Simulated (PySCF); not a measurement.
# What WP04 and PBE0 cost for C3H9NOSi2

C3H9NOSi2 (SMILES O=CNC([SiH3])=C[SiH3]) has 16 atoms, and is taken here as neutral and with spin multiplicity 1. An NMR calculation at the PBE0/pcSseg-1 level (178 basis functions) needed 44 s in PySCF, on 1 thread of an Arm Neoverse N1. Every run below took under a minute.

Neighbour distances include: Si–C 1.87 to 1.91 Å, C–O 1.21 Å, C–N 1.36 to 1.40 Å, C–C 1.35 Å. NMR calculations, computed with PySCF 2.14.0 (with in-house routines). Settings: pcSseg-1 (178 functions); density fitting. Hardware for each run: 1 thread of an Arm Neoverse N1.
- PBE0 (continuum solvent, tetrahydrofuran): 44 s; mean C shielding 40.7 ppm, mean H shielding 26.03 ppm, HOMO–LUMO gap 5.77 eV
- WP04: 43 s; mean C shielding 28.7 ppm, mean H shielding 26.95 ppm, HOMO–LUMO gap 4.90 eV

No cost ratio is given, since the runs differ in settings.

Each time is the wall time of a single run on a host shared with other jobs, which makes it rough. Results belong to these settings; their convergence is not shown here.
